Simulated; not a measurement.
What HF and r²SCAN cost for CH4AlLiSn

CH4AlLiSn has 8 atoms, and is taken here as neutral and with spin multiplicity 1. A run at the r²SCAN-D4/def2-SVP level (87 basis functions) finished in 1.6 s, on 2 threads of an Arm Neoverse V2. Every run below took under ten seconds.

Neighbour distances include: Al–Sn 2.55 Å, Al–C 1.92 Å, Li–Al 2.91 Å, Li–C 1.96 Å. Single points, computed with an electronic-structure code. Each run used 2 threads of an Arm Neoverse V2.

Method     Basis                    Energy (hartree)  Wall time  Notes
r²SCAN-D4  def2-SVP (87 functions)  −504.62453        1.6 s      no search from other starts; core potential
HF         STO-3G (50 functions)    −6249.25997       0.34 s

No ratio is drawn from the two times, since the runs differ in settings.

The r²SCAN-D4/def2-SVP run was launched with:
    dft run input.yaml --threads 2 --pin off --max-ram 4350MiB --events-out events.jsonl --progress --plain --runs-dir runs

Times are wall-clock times, each measured once on a shared host, where other jobs can slow it. The program was a development build of December 2026, and later builds may differ in speed. Unless noted, its times include a search for a lower state from other starts. Results belong to these settings; their convergence is not shown here.
